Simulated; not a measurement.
# The cost of calculations on SnF3

The system is a crystal of composition SnF3. A relaxation of cell and atoms at the r²SCAN level (8 atoms, 6×6×2 k mesh) needed 81 s, on 1 thread of a virtual AMD Turin (Zen 5).

Starting cell: 8 atoms, space group P6_3/mmc, edges of 4.696, 4.696 and 8.204 Å, angles of 90°, 90° and 120°, 19.58 Å³ per atom. Relaxations of cell and atoms, run with an electronic-structure code. Settings: a 6×6×2 k mesh; no spin polarisation.

| Method | Basis | Relaxed volume (Å³/atom) | Gap (eV) | Wall time | Hardware |
| --- | --- | --- | --- | --- | --- |
| PBE | PAW, 420 eV | 12.40 | none | 66 s | 1 thread, Arm Neoverse V1 |
| r²SCAN | PAW, 500 eV | 11.76 | none | 81 s | 1 thread, virtual AMD Turin (Zen 5) |

No cost ratio is given, since the runs differ in hardware and settings.

The r²SCAN run was launched with `dft run input.yaml --threads 1 --pin off --max-ram 3072MiB --backend cpu --events-out ev --progress --plain --runs-dir out`.

Each time is the wall time of a single run on a host shared with other jobs, which makes it rough. The times of the program are those of a development build of December 2026. Results belong to these settings; their convergence is not shown here.
